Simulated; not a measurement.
# CH3BOSn at 2 levels of theory: results, times and hardware

CH3BOSn has 7 atoms, and is taken here as neutral and with spin multiplicity 1. A run at the r²SCAN-D4/def2-SVP level (83 basis functions) finished in 1.5 s, on 2 threads of an Arm Neoverse V1. Every run below took under ten seconds.

Neighbour distances include: Sn–O 2.49 Å, Sn–C 2.23 Å, C–O 1.56 Å, B–O 1.33 Å. Single points, run with an electronic-structure code. Each one ran with 2 threads of an Arm Neoverse V1.

| Method | Basis | Energy (hartree) | Wall time | Notes |
| --- | --- | --- | --- | --- |
| r²SCAN-D4 | def2-SVP (83 functions) | −354.11324 | 1.5 s | no search from other starts; core potential |
| HF | STO-3G (45 functions) | −6100.57838 | 0.36 s |  |

No ratio is drawn from the two times, since the runs differ in settings.

The r²SCAN-D4/def2-SVP run was launched with `dft run input.yaml --threads 2 --pin off --max-ram 4350MiB --events-out events.jsonl --progress --plain --runs-dir runs`.

Each time is the wall time of a single run on a host shared with other jobs, which makes it rough. The program was a development build of December 2026, and later builds may differ in speed. Unless noted, its times include a search for a lower state from other starts. The results hold for the settings shown, and need not be converged.
